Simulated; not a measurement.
# How long does CCSD(T) take for CH6NO3V?

CH6NO3V has 12 atoms, and is taken here as neutral and with spin multiplicity 1. A run at the CCSD(T)/def2-SVP level (131 basis functions) needed 62 s, on 2 threads of an Arm Neoverse V1. Every run below took under five minutes.

Neighbour distances include: V–O 1.74 to 1.78 Å, V–N 1.60 Å, C–O 1.39 Å, O–H 0.96 to 0.97 Å. Single points, computed with an electronic-structure code. Hardware for each run: 2 threads of an Arm Neoverse V1.

| Method | Basis | Energy (hartree) | Correlation energy (hartree) | Wall time | Notes |
| --- | --- | --- | --- | --- | --- |
| MP2 | def2-TZVPP (303 functions) | −1265.17179 | −1.77742 | 20 s | 10 frozen orbitals |
| CCSD(T) | def2-SVP (131 functions) | −1264.25759 | −1.40501 | 62 s | 10 frozen orbitals |

No cost ratio is given, since the runs differ in settings.

Another geometry was used too. Neighbour distances include: V–O 1.63 to 1.69 Å, V–N 1.59 Å, C–O 1.37 Å, O–H 0.96 Å. Single point, run with an electronic-structure code. Settings: def2-SVP (131 functions); no search from other starts. r²SCAN-D4 took 4.5 s on 2 threads of an Arm Neoverse V1. Result: energy −1265.69906 hartree, HOMO–LUMO gap 4.56 eV.

The CCSD(T)/def2-SVP run was launched with `dft run input.yaml --threads 2 --pin off --max-ram 6090MiB --events-out events.jsonl --progress --plain --runs-dir runs`.

Each time is the wall time of a single run on a shared host, where other jobs can slow it. The program was a development build of December 2026, and later builds may differ in speed. Unless noted, its times include a search for a lower state from other starts. The results hold for the settings shown, and need not be converged.
